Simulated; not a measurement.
# RhBi2As3 at 2 levels of theory: results, times and hardware

The system is a crystal of composition RhBi2As3. A relaxation of cell and atoms at the r²SCAN+rVV10 level (6 atoms, 6×6×4 k mesh) finished in 2.9 min, on 2 threads of an Intel Xeon at 2.5 GHz (Skylake/Cascade Lake).

Starting cell: 6 atoms, space group P-3m1, edges of 4.810, 4.810 and 6.230 Å, angles of 90°, 90° and 120°, 20.80 Å³ per atom. Relaxation of cell and atoms, computed with an electronic-structure code. Further output: fields on a grid. Settings: plane waves to 500 eV with PAW; a 6×6×4 k mesh; no spin polarisation. r²SCAN+rVV10 took 2.9 min on 2 threads of an Intel Xeon at 2.5 GHz (Skylake/Cascade Lake). Result: relaxed volume 21.32 Å³/atom, no gap.

Starting cell: 6 atoms, space group P1, edges of 4.726, 4.784 and 6.335 Å, angles of 90°, 90.4° and 119.1°, 20.86 Å³ per atom. Relaxation of cell and atoms, run with an electronic-structure code. Settings: plane waves to 420 eV with PAW; a 6×6×4 k mesh; no spin polarisation. PBEsol took 20 min on 2 threads of an Intel Xeon at 2.5 GHz (Skylake/Cascade Lake). Result: relaxed volume 23.50 Å³/atom, no gap.

The r²SCAN+rVV10 run was launched with `dft run input.yaml --threads 2 --pin off --max-ram 2211MiB --backend cpu --events-out ev --progress --plain --runs-dir out`.

Each time is the wall time of a single run on a host shared with other jobs, which makes it rough. The program was a development build of December 2026, and later builds may differ in speed. Results belong to these settings; their convergence is not shown here.
